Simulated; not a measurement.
# How long does r²SCAN take for C4H2BrClF2?

C4H2BrClF2 (SMILES FCC1=C(Cl)C1(F)Br) has 10 atoms, and is taken here as neutral and with spin multiplicity 1. A run at the r²SCAN-D4/def2-SVP level (144 basis functions) needed 2.5 s, on 4 threads of an Arm Neoverse V1. Every run below took under ten seconds.

Neighbour distances include: C–Br 1.94 Å, C–Cl 1.67 Å, C–F 1.35 to 1.37 Å, C–C 1.32 to 1.49 Å. Single points, computed with an electronic-structure code. Each one ran with 4 threads of an Arm Neoverse V1.

| Method | Basis | Energy (hartree) | Wall time | Notes |
| --- | --- | --- | --- | --- |
| r²SCAN-D4 | def2-SVP (144 functions) | −3386.63664 | 2.5 s | no search from other starts |
| HF | STO-3G (59 functions) | −3345.98461 | 0.30 s |  |

No ratio is drawn from the two times, since the runs differ in settings.

The r²SCAN-D4/def2-SVP run was launched with `dft run input.yaml --threads 4 --pin off --max-ram 7830MiB --events-out events.jsonl --progress --plain --runs-dir runs`.

Times are wall-clock times, each measured once on a shared host, where other jobs can slow it. The times of the program are those of a development build of December 2026. Unless noted, its times include a search for a lower state from other starts. The results hold for the settings shown, and need not be converged.
